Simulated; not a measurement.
# How long does r²SCAN take for CuSiOF?

CuSiOF (SMILES O=[Si+][Cu-][F]) has 4 atoms, and is taken here as neutral and with spin multiplicity 1. A run at the r²SCAN-D4/def2-SVP level (77 basis functions) finished in 1.4 s, on 1 thread of an Intel Xeon Platinum 8488C (Sapphire Rapids). Every run below took under a minute.

Neighbour distances: Cu–Si 2.20 Å, Cu–F 1.72 Å, Si–O 1.50 Å. Single points, run with an electronic-structure code. Each run used 1 thread of an Intel Xeon Platinum 8488C (Sapphire Rapids).

| Method | Basis | Energy (hartree) | Wall time | Notes |
| --- | --- | --- | --- | --- |
| r²SCAN-D4 | def2-SVP (77 functions) | −2104.53332 | 1.4 s | no search from other starts |
| HF | STO-3G (37 functions) | −2077.65494 | 15 s |  |

No ratio is drawn from the two times, since the runs differ in settings.

The r²SCAN-D4/def2-SVP run was launched with `dft run input.yaml --threads 1 --pin off --max-ram 2610MiB --events-out events.jsonl --progress --plain --runs-dir runs`.

Times are wall-clock times, each measured once on a shared host, where other jobs can slow it. The times of the program are those of a development build of December 2026. Unless noted, its times include a search for a lower state from other starts. Results belong to these settings; their convergence is not shown here.
